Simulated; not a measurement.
# The cost of calculations on C6H8O

C6H8O (SMILES O=C1CC2CCC12) has 15 atoms, and is taken here as neutral and with spin multiplicity 1. A run at the CCSD(T)/def2-SVP level (138 basis functions) finished in 25 s, on 4 threads of an Arm Neoverse V1. Every run below took under a minute.

Neighbour distances: C–O 1.20 Å, C–C 1.53 to 1.58 Å, C–H 1.10 Å. Single points, run with an electronic-structure code. Each one ran with 4 threads of an Arm Neoverse V1.

| Method | Basis | Energy (hartree) | Correlation energy (hartree) | Wall time | Notes |
| --- | --- | --- | --- | --- | --- |
| MP2 | def2-TZVPP (329 functions) | −307.99023 | −1.21243 | 8.1 s | 7 frozen orbitals |
| CCSD(T) | def2-SVP (138 functions) | −307.51955 | −1.08488 | 25 s | 7 frozen orbitals |

No cost ratio is given, since the runs differ in settings.

Another geometry was used too. Neighbour distances: C–O 1.20 Å, C–C 1.51 to 1.55 Å, C–H 1.09 Å. Single point, computed with an electronic-structure code. Settings: def2-SVP (138 functions); no search from other starts. r²SCAN-D4 took 1.8 s on 4 threads of an Arm Neoverse V1. Result: energy −308.20835 hartree.

The CCSD(T)/def2-SVP run was launched with `dft run input.yaml --threads 4 --pin off --max-ram 7830MiB --events-out events.jsonl --progress --plain --runs-dir runs`.

Each time is the wall time of a single run on a host shared with other jobs, which makes it rough. The times of the program are those of a development build of December 2026. Unless noted, its times include a search for a lower state from other starts. Results belong to these settings; their convergence is not shown here.
